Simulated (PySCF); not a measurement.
# C3H9GeOP at 2 levels of theory: results, times and hardware

C3H9GeOP (SMILES C=CC[O][GeH2][PH2]) has 15 atoms, and is taken here as neutral and with spin multiplicity 1. An NMR calculation at the PBE0/pcSseg-1 level (178 basis functions) needed 20 s in PySCF, on 1 thread of an Arm Neoverse V2. Every run below took under a minute.

Neighbour distances include: Ge–P 2.31 Å, Ge–O 1.77 Å, C–O 1.41 Å, C–C 1.32 to 1.50 Å. NMR calculations, run with PySCF 2.14.0 (with in-house routines). Settings: pcSseg-1 (178 functions); density fitting. Each run used 1 thread of an Arm Neoverse V2.

| Method | Mean C shielding (ppm) | Mean H shielding (ppm) | HOMO–LUMO gap (eV) | Wall time | Notes |
| --- | --- | --- | --- | --- | --- |
| PBE0 | 71.5 | 27.27 | 7.33 | 20 s | also field gradients |
| ωB97X | 74.3 | 27.43 | 11.74 | 25 s |  |

No ratio is drawn from the two times, since the runs differ in settings.

Times are wall-clock times, each measured once on a shared host, where other jobs can slow it. The results hold for the settings shown, and need not be converged.
